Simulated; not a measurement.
Timings for C6H16GeO: PBE, CCSD(T) and more

C6H16GeO has 24 atoms, and is taken here as neutral and with spin multiplicity 1. A run at the CCSD(T)/def2-TZVP level (361 basis functions) took 18 s, on one NVIDIA H100 GPU and 2 threads of an AMD EPYC 7R13 (Zen 3), building on an earlier run.

Neighbour distances include: Ge–O 1.82 Å, Ge–C 1.96 to 1.97 Å, C–O 1.42 Å, C–C 1.53 Å. Single points, run with an electronic-structure code. Settings: no search from other starts. Each one ran with one NVIDIA H100 GPU and 2 threads of an AMD EPYC 7R13 (Zen 3).

Method        Basis                      Energy (hartree)  Correlation energy (hartree)  HOMO–LUMO gap (eV)  Dipole (D)  Wall time  Notes
PBE-D4        def2-TZVP (361 functions)  −2389.93978       –                             5.64                1.36        2.4 s      started from an earlier run; also forces
r²SCAN-D4     def2-TZVP (361 functions)  −2390.47217       –                             6.60                –           2.6 s      started from an earlier run
HF            STO-3G (69 functions)      −2359.44003       –                             19.45               –           1.4 s
B3LYP-D4      def2-TZVP (361 functions)  −2390.75574       –                             7.36                –           2.3 s      started from an earlier run
CAM-B3LYP-D4  def2-TZVP (361 functions)  −2390.63345       –                             10.09               –           2.3 s      started from an earlier run
r²SCAN0-D4    def2-TZVP (361 functions)  −2390.42396       –                             8.56                –           3.1 s      started from an earlier run
RPA@PBE       def2-TZVP (361 functions)  −2389.30831       −2.49365                      –                   –           3.5 s      16 frozen orbitals; started from an earlier run
CCSD(T)       def2-TZVP (361 functions)  −2388.57887       −1.66640                      –                   –           18 s       16 frozen orbitals; started from an earlier run

No ratio to PBE-D4/def2-TZVP is drawn for the higher levels, since the runs differ in settings.

The CCSD(T)/def2-TZVP run was launched with:
    dft run in.yaml --threads 2 --pin off --events-out ev --progress --plain --max-ram 31744MiB --backend cuda --devices 0, --max-vram 18GiB

Each time is the wall time of a single run on a host shared with other jobs, which makes it rough. Other jobs may have used the GPU too. The program was a development build of December 2026, and later builds may differ in speed. Results belong to these settings; their convergence is not shown here.
